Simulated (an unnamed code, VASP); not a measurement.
# What PBE and HSE06 cost for B33P32

The system is a supercell of composition B33P32. A run at the HSE06 level (65 atoms, 1×1×1 k mesh) needed 23 min in VASP, on one NVIDIA H100 GPU and 4 MPI ranks on an AMD EPYC 7R13 (Zen 3).

Cell: 65 atoms, edges of 9.040 Å, angles of 90°, 11.37 Å³ per atom. Single points with forces and populations, computed with the unnamed code. Settings: spin-polarised. Hardware for each run: one NVIDIA H100 GPU and 2 threads of an AMD EPYC 7R13 (Zen 3).

| Method | Basis | k mesh | Gap (eV) | Largest force (eV/Å) | Net moment (μB) | Notes |
| --- | --- | --- | --- | --- | --- | --- |
| PBE | PAW, 420 eV | 1×1×1 shifted | 0.41 | 0.132 | 1.00 | symmetry off; also analysis of states |
| PBEsol | PAW, 420 eV | 2×2×2 shifted | 0.08 | 0.796 | 1.00 | also stress |
| r²SCAN | PAW, 500 eV | 1×1×1 shifted | 0.62 | 0.360 | 1.00 | symmetry off; also analysis of states |

No ratio to PBE is drawn for r²SCAN, since the runs differ in settings.

The cell is the same as above. Single points with forces, stress and populations, run with VASP 6.6.1. Settings: plane waves to 420 eV with PAW (B, P); a 1×1×1 k mesh; spin-polarised.

| Method | Gap (eV) | Pressure (GPa) | Largest force (eV/Å) | Net moment (μB) | Wall time | Hardware | Notes |
| --- | --- | --- | --- | --- | --- | --- | --- |
| PBEsol | – | 4.9 | 0.877 | 0.91 | 4.4 min | 1 MPI rank, Intel Xeon (Emerald Rapids) | also fields on a grid |
| HSE06 | 0.83 | 4.5 | 0.793 | 1.00 | 23 min | 1 × NVIDIA H100 + 4 MPI ranks, AMD EPYC 7R13 (Zen 3) | PRECFOCK = Fast |

No cost ratio is given, since the runs differ in hardware and settings. The forces show that the atoms are well away from equilibrium. The time of HSE06 includes a first step with PBE, which took 6.9 min. A busy host probably lengthened the run of HSE06.

Each step of the HSE06 run was launched with `mpirun -np 4 vasp_gam > vasp.out`.

Times are wall-clock times, each measured once on a shared host, where other jobs can slow it. Other jobs may have used the GPU too. The unnamed code was a development build of December 2026. Gaps lie between the cell's highest filled and lowest empty level on the k mesh. The results hold for the settings shown, and need not be converged.
